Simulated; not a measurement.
# The cost of calculations on AlH4O3F

AlH4O3F has 9 atoms, and is taken here as neutral and with spin multiplicity 1. A geometry optimisation at the B3LYP/def2-SVP level (94 basis functions) took 30 s, on 2 threads of an Arm Neoverse V1.

Neighbour distances at the start: Al–F 1.73 Å, Al–O 1.69 Å, O–H 0.96 to 0.97 Å. No bond of normal length joins AlH2O2F and H2O, which come within 2.18 Å. Geometry optimisation, computed with an electronic-structure code. Settings: def2-SVP (94 functions). B3LYP took 30 s on 2 threads of an Arm Neoverse V1. Result: energy −570.25930 hartree, dipole 2.42 D.

Neighbour distances at the start: Al–F 1.68 Å, Al–O 1.70 to 1.71 Å, O–H 0.96 to 0.99 Å. No bond of normal length joins AlH2O2F and H2O, which come within 2.12 Å. Geometry optimisation, computed with an electronic-structure code. Settings: 6-31G* (87 functions). r²SCAN-D4 took 54 s on 2 threads of an Arm Neoverse V2. Result: energy −570.35213 hartree, dipole 3.67 D.

The B3LYP/def2-SVP run was launched with `dft run input.yaml --threads 2 --pin off --max-ram 3072MiB --backend cpu --events-out ev --progress --plain --runs-dir out`.

Each time is the wall time of a single run on a host shared with other jobs, which makes it rough. The program was a development build of December 2026, and later builds may differ in speed. Unless noted, its times include a search for a lower state from other starts. The results hold for the settings shown, and need not be converged.
